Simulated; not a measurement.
CH3MgO: results and run times by method

CH3MgO has 6 atoms, and is taken here as neutral and with spin multiplicity 2. A run at the CCSD(T)/def2-TZVPP level (136 basis functions) needed 95 s, on 2 threads of an Arm Neoverse V1.

Neighbour distances: Mg–C 2.18 Å, C–O 1.14 Å, Mg–H 1.70 Å, H–H 0.76 Å. No bond of normal length joins CHMgO and H2, which come within 2.33 Å. Single points, computed with an electronic-structure code. Settings: def2-TZVPP (136 functions); unrestricted. Each run used 2 threads of an Arm Neoverse V1.

Method     Energy (hartree)  Correlation energy (hartree)  Wall time  Notes
PBE-D4     −314.91538        –                             2.5 s
r²SCAN-D4  −315.08214        –                             6.0 s
B3LYP-D4   −315.20267        –                             3.4 s
PBE0-D4    −314.92886        –                             3.2 s
ωB97M-V    −315.10692        –                             15 s
CCSD(T)    −314.69042        −0.63970                      95 s       3 frozen orbitals

No ratio to PBE-D4 is drawn for the higher levels, because of different settings or searches for a lower state.

The CCSD(T) run was launched with:
    dft run in.yaml --threads 2 --pin off --events-out ev --progress --plain --max-ram 4352MiB

Times are wall-clock times, each measured once on a shared host, where other jobs can slow it. The program was a development build of December 2026, and later builds may differ in speed. Unless noted, its times include a search for a lower state from other starts. The results hold for the settings shown, and need not be converged.
